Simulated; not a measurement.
# What r²SCAN and CCSD(T) cost for SiH2TeO2

SiH2TeO2 (SMILES O[Si](O)=[Te]) has 6 atoms, and is taken here as neutral and with spin multiplicity 1. A run at the CCSD(T)/def2-TZVP level (161 basis functions) finished in 48 s, on 2 threads of an Arm Neoverse V2.

Neighbour distances: Si–Te 2.28 Å, Si–O 1.64 to 1.65 Å, O–H 0.96 to 0.97 Å. Single points, run with an electronic-structure code. Settings: core potential. Hardware for each run: 2 threads of an Arm Neoverse V2.

| Method | Basis | Energy (hartree) | Correlation energy (hartree) | HOMO–LUMO gap (eV) | Dipole (D) | Wall time | Notes |
| --- | --- | --- | --- | --- | --- | --- | --- |
| PBE0 | def2-TZVPD (200 functions) | −709.10021 | – | 5.07 | 2.97 | 5.1 s | also forces |
| CCSD(T) | def2-TZVP (161 functions) | −708.08159 | −1.05342 | – | – | 48 s | 11 frozen orbitals |

No ratio is drawn from the two times, since the runs differ in settings.

Another geometry was used too. Neighbour distances: Si–Te 2.33 Å, Si–O 1.61 to 1.63 Å, O–H 0.95 to 0.96 Å. Single point, computed with an electronic-structure code. Settings: def2-SVP (82 functions); no search from other starts; core potential. r²SCAN-D4 took 1.2 s on 2 threads of an Arm Neoverse V2. Result: energy −709.06159 hartree.

The CCSD(T)/def2-TZVP run was launched with `dft run input.yaml --threads 2 --pin off --max-ram 4350MiB --events-out events.jsonl --progress --plain --runs-dir runs`.

Each time is the wall time of a single run on a host shared with other jobs, which makes it rough. The program was a development build of December 2026, and later builds may differ in speed. Unless noted, its times include a search for a lower state from other starts. The results hold for the settings shown, and need not be converged.
